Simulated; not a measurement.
# What PBE and CCSD(T) cost for CH8ClNSi

CH8ClNSi has 12 atoms, and is taken here as neutral and with spin multiplicity 1. A run at the CCSD(T)/def2-TZVPP level (258 basis functions) finished in 1.8 min, on 4 threads of an Arm Neoverse V2. Every run below took under five minutes.

Neighbour distances include: Si–Cl 2.07 Å, Si–N 1.70 Å, Si–H 1.48 Å, N–H 1.01 Å. No bond of normal length joins SiNH4Cl and CH4, which come within 2.92 Å. The geometry need not be a minimum. Single points, computed with an electronic-structure code. Each one ran with 4 threads of an Arm Neoverse V2.

| Method | Basis | Energy (hartree) | Correlation energy (hartree) | HOMO–LUMO gap (eV) | Wall time | Notes |
| --- | --- | --- | --- | --- | --- | --- |
| BLYP-D4 | def2-TZVPP (258 functions) | −847.46571 | – | – | 1.7 s |  |
| PBE-D4 | def2-TZVPP (258 functions) | −847.04004 | – | – | 1.6 s |  |
| B97M-V | def2-TZVPP (258 functions) | −847.31001 | – | – | 7.5 s |  |
| r²SCAN-D4 | def2-TZVPP (258 functions) | −847.39625 | – | – | 3.3 s |  |
| HF | STO-3G (36 functions) | −836.04624 | – | – | 0.10 s |  |
| B3LYP-D4 | def2-TZVPP (258 functions) | −847.57127 | – | – | 2.1 s |  |
| PBE0-D4 | def2-TZVPP (258 functions) | −847.12310 | – | 8.37 | 2.5 s |  |
| ωB97M-V | def2-TZVPP (258 functions) | −847.40454 | – | – | 7.0 s |  |
| PBE-QIDH | def2-TZVPP (258 functions) | −846.94088 | – | – | 4.1 s | 12 frozen orbitals |
| MP2 | def2-QZVPP (494 functions) | −846.37694 | −0.78807 | – | 16 s | 12 frozen orbitals |
| RPA@PBE | def2-TZVPP (258 functions) | −846.77183 | −1.25747 | – | 4.4 s | 12 frozen orbitals |
| CCSD(T) | def2-TZVPP (258 functions) | −846.37910 | −0.81748 | – | 1.8 min | 12 frozen orbitals |

At the same numerical settings on the same kind of machine, PBE-QIDH/def2-TZVPP took about 2.5 times as long as PBE-D4/def2-TZVPP, RPA@PBE/def2-TZVPP about 2.8 times and CCSD(T)/def2-TZVPP about 68 times. No ratio to PBE-D4/def2-TZVPP is drawn for MP2/def2-QZVPP, since the runs differ in settings.

The CCSD(T)/def2-TZVPP run was launched with `dft run in.yaml --threads 4 --pin off --events-out ev --progress --plain --max-ram 9574MiB`.

Times are wall-clock times, each measured once on a shared host, where other jobs can slow it. The times of the program are those of a development build of December 2026. Unless noted, its times include a search for a lower state from other starts. The results hold for the settings shown, and need not be converged.
